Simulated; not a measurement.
The cost of calculations on C2H5FGe

C2H5FGe has 9 atoms, and is taken here as neutral and with spin multiplicity 1. A run at the r²SCAN-D4/def2-SVP level (99 basis functions) needed 3.0 s, on 2 threads of an Intel Xeon at 2.5 GHz (Skylake/Cascade Lake). Every run below took under ten seconds.

Neighbour distances: Ge–F 1.82 Å, C–C 1.34 Å, Ge–H 1.67 Å, C–H 1.08 Å. No bond of normal length joins C2H4 and GeHF, which come within 2.54 Å. Single points, computed with an electronic-structure code. Hardware for each run: 2 threads of an Intel Xeon at 2.5 GHz (Skylake/Cascade Lake).

Method     Basis                    Energy (hartree)  Wall time  Notes
r²SCAN-D4  def2-SVP (99 functions)  −2255.54497       3.0 s      no search from other starts
HF         STO-3G (38 functions)    −2227.38475       0.51 s

No cost ratio is given, since the runs differ in settings.

The r²SCAN-D4/def2-SVP run was launched with:
    dft run input.yaml --threads 2 --pin off --max-ram 4350MiB --events-out events.jsonl --progress --plain --runs-dir runs

Times are wall-clock times, each measured once on a host shared with other jobs, which makes it rough. The program was a development build of December 2026, and later builds may differ in speed. Unless noted, its times include a search for a lower state from other starts. The results hold for the settings shown, and need not be converged.
